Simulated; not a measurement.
What r²SCAN and CCSD(T) cost for C5H7BrF2

C5H7BrF2 (SMILES FC1(F)CC(CBr)C1) has 15 atoms, and is taken here as neutral and with spin multiplicity 1. A run at the CCSD(T)/def2-SVP level (165 basis functions) needed 68 s, on 4 threads of an Arm Neoverse V2.

Neighbour distances: C–Br 1.95 Å, C–F 1.34 to 1.36 Å, C–C 1.51 to 1.55 Å, C–H 1.10 Å. Single points, computed with an electronic-structure code. Each one ran with 4 threads of an Arm Neoverse V2.

Method   Basis                       Energy (hartree)  Correlation energy (hartree)  Wall time  Notes
MP2      def2-TZVPP (363 functions)  −2966.45892       −1.60744                      11 s       16 frozen orbitals
CCSD(T)  def2-SVP (165 functions)    −2965.44754       −1.37369                      68 s       16 frozen orbitals

No ratio is drawn from the two times, since the runs differ in settings.

Another geometry was used too. Neighbour distances: C–Br 1.95 Å, C–F 1.36 Å, C–C 1.51 to 1.55 Å, C–H 1.09 Å. Single point, computed with an electronic-structure code. Settings: def2-SVP (165 functions); no search from other starts. r²SCAN-D4 took 2.1 s on 4 threads of an Arm Neoverse V2. Result: energy −2967.75737 hartree.

The CCSD(T)/def2-SVP run was launched with:
    dft run input.yaml --threads 4 --pin off --max-ram 7830MiB --events-out events.jsonl --progress --plain --runs-dir runs

Each time is the wall time of a single run on a host shared with other jobs, which makes it rough. The times of the program are those of a development build of December 2026. Unless noted, its times include a search for a lower state from other starts. The results hold for the settings shown, and need not be converged.
